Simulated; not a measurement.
# The cost of calculations on CH3FInO

CH3FInO (SMILES [OH][In+][CH2]F) has 7 atoms, and is taken here with a charge of +1 and with spin multiplicity 1. A run at the CCSD(T)/def2-TZVP level (161 basis functions) took 23 s, on 2 threads of an Intel Xeon 6975P-C (Granite Rapids).

Neighbour distances include: In–O 1.94 Å, In–C 2.24 Å, C–F 1.33 Å, O–H 0.97 Å. Single points, computed with an electronic-structure code. Settings: core potential. Each one ran with 2 threads of an Intel Xeon 6975P-C (Granite Rapids).

| Method | Basis | Energy (hartree) | Correlation energy (hartree) | HOMO–LUMO gap (eV) | Wall time | Notes |
| --- | --- | --- | --- | --- | --- | --- |
| PBE0 | def2-TZVPD (200 functions) | −404.70208 | – | 6.16 | 3.6 s | also forces |
| CCSD(T) | def2-TZVP (161 functions) | −403.90198 | −0.95224 | – | 23 s | 7 frozen orbitals |

No cost ratio is given, since the runs differ in settings.

Another geometry was used too. Neighbour distances include: In–O 1.94 Å, In–C 2.45 Å, C–F 1.31 Å, O–H 0.96 Å. Single point, run with an electronic-structure code. Settings: def2-SVP (83 functions); no search from other starts; core potential. r²SCAN-D4 took 0.85 s on 2 threads of an Intel Xeon 6975P-C (Granite Rapids). Result: energy −404.60917 hartree, HOMO–LUMO gap 3.66 eV.

The CCSD(T)/def2-TZVP run was launched with `dft run input.yaml --threads 2 --pin off --max-ram 4350MiB --events-out events.jsonl --progress --plain --runs-dir runs`.

Times are wall-clock times, each measured once on a shared host, where other jobs can slow it. The times of the program are those of a development build of December 2026. Unless noted, its times include a search for a lower state from other starts. Results belong to these settings; their convergence is not shown here.
